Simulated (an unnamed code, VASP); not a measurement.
# What PBE cost for FeSb

The system is a crystal of composition FeSb. A run at the r²SCAN level (2 atoms, 12×12×12 k mesh) finished in VASP, with 1 MPI rank on an Intel Xeon Platinum 8488C (Sapphire Rapids).

Cell: 2 atoms, space group F-43m, edges of 4.173 Å, angles of 60°, 25.69 Å³ per atom. Single points with forces, stress and populations, computed with the unnamed code. Settings: plane waves to 420 eV with PAW; a 12×12×12 k mesh; spin-polarised. Each one ran with 2 threads of an Arm Neoverse V2.

| Method | Gap (eV) | Pressure (GPa) | Net moment (μB) | Wall time | Notes |
| --- | --- | --- | --- | --- | --- |
| LDA | none | −6.7 | 2.22 | 20 s | started from an earlier run |
| PBE | none | 0.0 | 2.51 | 1.9 min |  |

No cost ratio is given, since the runs differ in settings.

Another cell: 2 atoms, space group F-43m, edges of 4.177 Å, angles of 60°, 25.78 Å³ per atom. Single point with populations, run with VASP 6.6.1. Settings: plane waves to 660 eV with PAW (Fe, Sb); a 12×12×12 k mesh; spin-polarised. r²SCAN result: no gap, pressure 2.5 GPa, net moment 3.28 μB.

Each step of the r²SCAN run was launched with `mpirun -np 1 vasp_std > vasp.out`.

Each time is the wall time of a single run on a shared host, where other jobs can slow it. The times of the unnamed code are those of a development build of December 2026. With spin, its times can include a search for a lower state. The results hold for the settings shown, and need not be converged.
